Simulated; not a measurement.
# C4H5BCl2S: results and run times by method

C4H5BCl2S (SMILES ClB(Cl)C1C=CSC1) has 13 atoms, and is taken here as neutral and with spin multiplicity 1. A run at the CCSD(T)/def2-SVP level (149 basis functions) took 36 s, on 4 threads of an Arm Neoverse V1.

Neighbour distances include: C–S 1.75 to 1.85 Å, B–Cl 1.76 Å, C–C 1.35 to 1.54 Å, B–C 1.57 Å. Single points, computed with an electronic-structure code. Hardware for each run: 4 threads of an Arm Neoverse V1.
- MP2 (def2-TZVPP, 351 functions; 20 frozen orbitals): 15 s; energy −1497.06014 hartree, correlation energy −1.29999 hartree
- CCSD(T) (def2-SVP, 149 functions; 20 frozen orbitals): 36 s; energy −1496.23912 hartree, correlation energy −1.12399 hartree

No cost ratio is given, since the runs differ in settings.

Another geometry was used too. Neighbour distances include: C–S 1.74 to 1.84 Å, B–Cl 1.71 to 1.72 Å, C–C 1.33 to 1.54 Å, B–C 1.61 Å. Single point, run with an electronic-structure code. Settings: def2-SVP (149 functions); no search from other starts. r²SCAN-D4 took 2.5 s on 4 threads of an Arm Neoverse V1. Result: energy −1498.21387 hartree.

The CCSD(T)/def2-SVP run was launched with `dft run input.yaml --threads 4 --pin off --max-ram 7830MiB --events-out events.jsonl --progress --plain --runs-dir runs`.

Each time is the wall time of a single run on a host shared with other jobs, which makes it rough. The times of the program are those of a development build of December 2026. Unless noted, its times include a search for a lower state from other starts. The results hold for the settings shown, and need not be converged.
